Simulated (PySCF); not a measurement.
# How long does B3LYP take for CH8BOP?

CH8BOP (SMILES CO[BH2-][PH3+]) has 12 atoms, and is taken here as neutral and with spin multiplicity 1. An NMR calculation at the B3LYP/pcSseg-2 level (263 basis functions) finished in 24 s in PySCF, on 1 thread of an Arm Neoverse V1. Every run below took under a minute.

Neighbour distances include: B–P 1.99 Å, C–O 1.39 Å, B–O 1.43 Å, P–H 1.41 to 1.42 Å. NMR calculations, run with PySCF 2.14.0 (with in-house routines). Settings: pcSseg-2 (263 functions); density fitting. Hardware for each run: 1 thread of an Arm Neoverse V1.

| Method | Mean C shielding (ppm) | Mean H shielding (ppm) | HOMO–LUMO gap (eV) | Wall time |
| --- | --- | --- | --- | --- |
| LDA | 117.4 | 26.89 | 4.13 | 29 s |
| PBE | 117.3 | 27.38 | 4.19 | 35 s |
| B3LYP | 118.8 | 27.75 | 6.12 | 24 s |
| B97-2 | 124.1 | 27.74 | 6.29 | 22 s |
| PBE0 | 124.4 | 27.61 | 6.56 | 23 s |

With matching settings and hardware, PBE0 took about 0.65 times as long as PBE. A ratio under one can come from fewer iterations or a quieter host.

Times are wall-clock times, each measured once on a shared host, where other jobs can slow it. The results hold for the settings shown, and need not be converged.
